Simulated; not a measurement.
# The cost of calculations on Al23GeN24

The system is a supercell of composition Al23GeN24. A run at the r²SCAN level (48 atoms, 3×4×2 k mesh) needed 7.8 min, on 4 threads of an Arm Neoverse V2. Every run below took under ten minutes.

Starting cell: 48 atoms, edges of 9.339, 6.226 and 9.962 Å, angles of 90°, 90° and 120°, 10.45 Å³ per atom. Relaxation of the atoms, run with an electronic-structure code. Further output: populations, fields on a grid and field gradients. Settings: plane waves to 420 eV with PAW; a 3×4×2 k mesh; spin-polarised. PBE took 7.3 min on 4 threads of an Arm Neoverse V2. Result: no gap.

Cell: 48 atoms, edges of 9.339, 6.226 and 9.962 Å, angles of 90°, 90° and 120°, 10.45 Å³ per atom. Its atoms' positions may differ from those above. Single point with forces, stress, populations, fields on a grid and field gradients, computed with an electronic-structure code. Settings: plane waves to 500 eV with PAW; a 3×4×2 k mesh; spin-polarised. r²SCAN took 7.8 min on 4 threads of an Arm Neoverse V2. Result: no gap, pressure 1.5 GPa, largest force 0.166 eV/Å, net moment 0.50 μB.

The r²SCAN run was launched with `dft run input.yaml --threads 4 --pin off --max-ram 8192MiB --backend cpu --events-out ev --progress --plain --runs-dir out`.

Times are wall-clock times, each measured once on a shared host, where other jobs can slow it. The times of the program are those of a development build of December 2026. With spin, its times can include a search for a lower state. Some runs may not have reached the lowest state. The results hold for the settings shown, and need not be converged.
